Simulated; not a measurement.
# Ge7S6: results and run times by method

Ge7S6 has 13 atoms, and is taken here as neutral and with spin multiplicity 3, which need not be its ground state. A run at the r²SCAN-D4/def2-SVP level (332 basis functions) needed 2.9 min, on 4 threads of an Arm Neoverse N1, building on an earlier run. Every run below took under five minutes.

Neighbour distances: Ge–Ge 2.55 to 2.74 Å, Ge–S 2.14 to 2.64 Å. Single points, computed with an electronic-structure code. Settings: def2-SVP (332 functions); unrestricted; no search from other starts. Each run used 4 threads of an Arm Neoverse N1.
- PBE-D4: 64 s; energy −16922.84629 hartree
- r²SCAN-D4 (started from an earlier run): 2.9 min; energy −16925.79803 hartree

No cost ratio is given, since the runs differ in settings.

The r²SCAN-D4 run was launched with `dft run in.yaml --threads 4 --pin off --events-out ev --progress --plain --max-ram 6963MiB`.

Each time is the wall time of a single run on a shared host, where other jobs can slow it. The times of the program are those of a development build of December 2026. Results belong to these settings; their convergence is not shown here.
